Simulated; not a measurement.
Mg2Si3 at 8 levels of theory: results, times and hardware

Mg2Si3 has 5 atoms, and is taken here with a charge of +1 and with spin multiplicity 2. A run at the CCSD(T)/def2-TZVPP level (190 basis functions) took 7.3 min, on 4 threads of an Arm Neoverse V2, building on an earlier run.

Neighbour distances: Si–Si 2.26 to 2.60 Å, Mg–Si 2.60 to 3.11 Å. Single points, run with an electronic-structure code. Settings: unrestricted; no search from other starts; started from an earlier run. Each one ran with 4 threads of an Arm Neoverse V2.

Method      Basis                       Energy (hartree)  Correlation energy (hartree)  Wall time  Notes
LDA         def2-TZVP (175 functions)   −1263.05911       –                             1.4 s
PBE-D4      def2-TZVP (175 functions)   −1267.72206       –                             3.3 s      also forces
r²SCAN-D4   def2-TZVP (175 functions)   −1268.25133       –                             9.5 s
HF          def2-TZVP (175 functions)   −1265.74915       –                             8.0 s
PBE0-D4     def2-TZVP (175 functions)   −1267.81841       –                             5.5 s
r²SCANh-D4  def2-TZVP (175 functions)   −1268.23842       –                             11 s
MP2         def2-TZVP (175 functions)   −1266.44766       −0.69848                      4.2 s      17 frozen orbitals
CCSD(T)     def2-TZVPP (190 functions)  −1266.51621       −0.76693                      7.3 min    17 frozen orbitals

No ratio to PBE-D4/def2-TZVP is drawn for the higher levels, since the runs differ in settings.

The CCSD(T)/def2-TZVPP run was launched with:
    dft run in.yaml --threads 4 --pin off --events-out ev --progress --plain --max-ram 4787MiB

Each time is the wall time of a single run on a host shared with other jobs, which makes it rough. The times of the program are those of a development build of December 2026. Results belong to these settings; their convergence is not shown here.
